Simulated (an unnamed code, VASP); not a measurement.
AlSi62: PBE and HSE06

The system is a supercell of composition AlSi62 with a charge of −1 per cell. A run at the HSE06 level (63 atoms, 1×1×1 shifted k mesh) finished in 20 s in the unnamed code, on one NVIDIA H100 GPU and 4 threads of an AMD EPYC 7R13 (Zen 3).

Cell: 63 atoms, edges of 10.866 Å, angles of 90°, 20.36 Å³ per atom. Single point with forces, populations, fields on a grid and analysis of states, computed with the unnamed code. Settings: plane waves to 420 eV with PAW; a 1×1×1 shifted k mesh; no spin polarisation; symmetry off. HSE06 took 20 s on one NVIDIA H100 GPU and 4 threads of an AMD EPYC 7R13 (Zen 3). Result: largest force 0.151 eV/Å.

At one k point in this cell, the results of HSE06 may be off.

Another structure of this composition, at the start: 63 atoms, edges of 10.860 Å, angles of 90°, 20.33 Å³ per atom. Relaxation of the atoms, run with VASP 6.6.1. Settings: plane waves to 520 eV with PAW (Al, Si); a 1×1×1 k mesh; no spin polarisation; PBE-D3(BJ). Result: no gap.

The HSE06 run was launched with:
    dft run in.yaml --threads 4 --pin off --max-ram 42750MiB --runs-dir r --events-out ev --progress --plain --backend cuda --devices 0, --max-vram 37GiB

Times are wall-clock times, each measured once on a shared host, where other jobs can slow it. Other jobs may have used the GPU too. The unnamed code was a development build of December 2026, and later builds may differ in speed. The 1×1×1 mesh is coarse, and a denser one would cost more. Results belong to these settings; their convergence is not shown here.
